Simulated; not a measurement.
What r²SCAN and CCSD(T) cost for C5H9FSSi

C5H9FSSi (SMILES C=CC=C(C)[SiH](F)S) has 17 atoms, and is taken here as neutral and with spin multiplicity 1. A run at the CCSD(T)/def2-SVP level (165 basis functions) needed 56 s, on 4 threads of an Arm Neoverse V1. Every run below took under a minute.

Neighbour distances include: Si–S 2.15 Å, Si–F 1.63 Å, Si–C 1.86 Å, C–C 1.34 to 1.51 Å. Single points, computed with an electronic-structure code. Each run used 4 threads of an Arm Neoverse V1.

Method   Basis                       Energy (hartree)  Correlation energy (hartree)  Wall time  Notes
MP2      def2-TZVPP (396 functions)  −982.05765        −1.36253                      15 s       16 frozen orbitals
CCSD(T)  def2-SVP (165 functions)    −981.30791        −1.19926                      56 s       16 frozen orbitals

No cost ratio is given, since the runs differ in settings.

Another geometry was used too. Neighbour distances include: Si–S 2.15 Å, Si–F 1.62 Å, Si–C 1.87 Å, C–C 1.33 to 1.50 Å. Single point, computed with an electronic-structure code. Settings: def2-SVP (165 functions); no search from other starts. r²SCAN-D4 took 2.7 s on 4 threads of an Arm Neoverse V1. Result: energy −982.88266 hartree.

The CCSD(T)/def2-SVP run was launched with:
    dft run input.yaml --threads 4 --pin off --max-ram 7830MiB --events-out events.jsonl --progress --plain --runs-dir runs

Times are wall-clock times, each measured once on a host shared with other jobs, which makes it rough. The times of the program are those of a development build of December 2026. Unless noted, its times include a search for a lower state from other starts. The results hold for the settings shown, and need not be converged.
